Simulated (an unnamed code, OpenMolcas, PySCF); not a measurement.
# How long does CCSD(T) take for C6H10O?

C6H10O (SMILES O=C1CCCCC1) has 17 atoms, and is taken here as neutral and with spin multiplicity 1. A run at the CCSD(T)/def2-TZVPP level (357 basis functions) finished in 12 s in the unnamed code, on one NVIDIA H100 GPU and 2 threads of an AMD EPYC 7R13 (Zen 3).

Neighbour distances: C–O 1.21 Å, C–C 1.51 to 1.53 Å, C–H 1.09 to 1.10 Å. Single points, computed with the unnamed code. Each one ran with one NVIDIA H100 GPU and 2 threads of an AMD EPYC 7R13 (Zen 3).

| Method | Basis | Energy (hartree) | Correlation energy (hartree) | HOMO–LUMO gap (eV) | Dipole (D) | Wall time | Notes |
| --- | --- | --- | --- | --- | --- | --- | --- |
| LDA | def2-TZVPP (357 functions) | −307.27451 | – | 3.73 | – | 6.5 s |  |
| BLYP-D4 | def2-TZVPP (357 functions) | −309.89756 | – | 3.88 | – | 6.0 s |  |
| B97M-V | def2-TZVPP (357 functions) | −309.99791 | – | 4.63 | – | 11 s |  |
| r²SCAN-D4 | def2-TZVPP (357 functions) | −309.83170 | – | 4.38 | 3.29 | 7.0 s | also forces |
| HSE06-D4 | def2-TZVPP (357 functions) | −309.63734 | – | 5.73 | – | 8.5 s |  |
| PBE0-D4 | def2-TZVPP (357 functions) | −309.65610 | – | 6.53 | – | 8.0 s |  |
| r²SCANh-D4 | def2-TZVPP (357 functions) | −309.81904 | – | 5.39 | – | 7.5 s |  |
| B2PLYP | def2-TZVPP (357 functions) | −309.73944 | – | – | – | 5.5 s | 7 frozen orbitals |
| MP2 | def2-QZVPP (699 functions) | −309.35287 | −1.31702 | – | – | 7.5 s | 7 frozen orbitals |
| RPA@PBE | def2-TZVPP (357 functions) | −309.95983 | −2.00806 | – | – | 10 s | 7 frozen orbitals |
| CCSD(T) | def2-TZVPP (357 functions) | −309.36291 | −1.34096 | – | – | 12 s | 7 frozen orbitals |

No ratio to LDA/def2-TZVPP is drawn for the higher levels, because of different settings or a GPU on a shared host.

Neighbour distances: C–O 1.21 Å, C–C 1.51 to 1.53 Å, C–H 1.09 to 1.10 Å. Single points, computed with PySCF 2.14.0. Settings: 6-31G* (118 functions).

| Method | Energy (hartree) | HOMO–LUMO gap (eV) | Dipole (D) | Hardware | Notes |
| --- | --- | --- | --- | --- | --- |
| PBE | −309.47824 | 3.84 | 2.91 | 1 thread, Intel Xeon 6975P-C (Granite Rapids) |  |
| r²SCAN | −309.69692 | 4.39 | 3.06 | 1 thread, Intel Xeon 6975P-C (Granite Rapids) |  |
| B3LYP | −309.88480 | 6.11 | 3.03 | 1 thread, Intel Xeon 6975P-C (Granite Rapids) |  |
| B2PLYP | −309.52430 | – | – | 1 thread, Arm Neoverse V1 | 7 frozen orbitals |

The geometry is the same as just above. Single points, run with OpenMolcas 26.06. Settings: 6-31G* (118 functions). Each one ran with 1 thread of an Intel Xeon Platinum 8259CL (Cascade Lake).

| Method | Energy (hartree) | Correlation energy (hartree) | HOMO–LUMO gap (eV) | Dipole (D) | Notes |
| --- | --- | --- | --- | --- | --- |
| PBE | −309.47825 | – | 3.84 | 2.91 | also forces |
| r²SCAN | −309.69691 | – | 4.39 | 3.06 | also forces |
| HF | −307.90357 | – | 14.93 | 3.47 | also forces |
| PBE0 | −309.52417 | – | 6.62 | 3.08 | also forces |
| MP2 | −308.84257 | −0.93900 | – | – | 7 frozen orbitals |

Neighbour distances at the start: C–O 1.22 Å, C–C 1.53 to 1.54 Å, C–H 1.11 Å. Geometry optimisations, computed with the unnamed code.

| Method | Basis | Energy (hartree) | Dipole (D) | Wall time | Hardware |
| --- | --- | --- | --- | --- | --- |
| LDA | def2-SVP (148 functions) | −306.93047 | 3.00 | 14 s | 4 threads, AMD EPYC 7R13 (Zen 3) |
| r²SCAN-D4 | def2-TZVP (277 functions) | −309.82802 | 3.31 | 3.1 min | 4 threads, AMD EPYC (Zen 3) |
| B3LYP-D4 | def2-TZVP (277 functions) | −310.03572 | 3.32 | 2.4 min | 4 threads, AMD EPYC (Zen 3) |

No ratio to LDA/def2-SVP is drawn for r²SCAN-D4/def2-TZVP or B3LYP-D4/def2-TZVP, since the runs differ in hardware and settings.

The CCSD(T)/def2-TZVPP run was launched with `dft run in.yaml --threads 2 --pin off --events-out ev --progress --plain --max-ram 32768MiB --backend cuda --devices 0, --max-vram 18GiB`.

Each time is the wall time of a single run on a host shared with other jobs, which makes it rough. Other jobs may have used the GPU too. The times of the unnamed code are those of a development build of December 2026. Unless noted, its times include a search for a lower state from other starts. Results belong to these settings; their convergence is not shown here.
